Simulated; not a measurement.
# The cost of calculations on MgNSeS

MgNSeS has 4 atoms, and is taken here with a charge of +1 and with spin multiplicity 1. A run at the CCSD(T)/def2-TZVPP level (153 basis functions) needed 3.9 min, on 1 thread of an AMD EPYC (Zen 3).

Neighbour distances include: Se–S 2.23 Å, Mg–Se 2.53 Å, Mg–S 2.70 Å, N–S 1.52 Å. Single points, computed with an electronic-structure code. Each run used 1 thread of an AMD EPYC (Zen 3).
- PBE0 (def2-TZVPD, 175 functions; also forces): 26 s; energy −3053.76876 hartree, HOMO–LUMO gap 3.69 eV
- CCSD(T) (def2-TZVPP, 153 functions; 16 frozen orbitals): 3.9 min; energy −3052.08914 hartree, correlation energy −0.87588 hartree

No cost ratio is given, since the runs differ in settings.

Another geometry was used too. Neighbour distances include: Se–S 2.24 Å, Mg–Se 2.45 Å, Mg–S 2.75 Å, N–S 1.47 Å. Single point, run with an electronic-structure code. Settings: def2-SVP (82 functions); no search from other starts. r²SCAN-D4 took 6.9 s on 1 thread of an AMD EPYC (Zen 3). Result: energy −3053.68606 hartree.

The CCSD(T)/def2-TZVPP run was launched with `dft run input.yaml --threads 1 --pin off --max-ram 2610MiB --events-out events.jsonl --progress --plain --runs-dir runs`.

Times are wall-clock times, each measured once on a shared host, where other jobs can slow it. The times of the program are those of a development build of December 2026. Unless noted, its times include a search for a lower state from other starts. The results hold for the settings shown, and need not be converged.
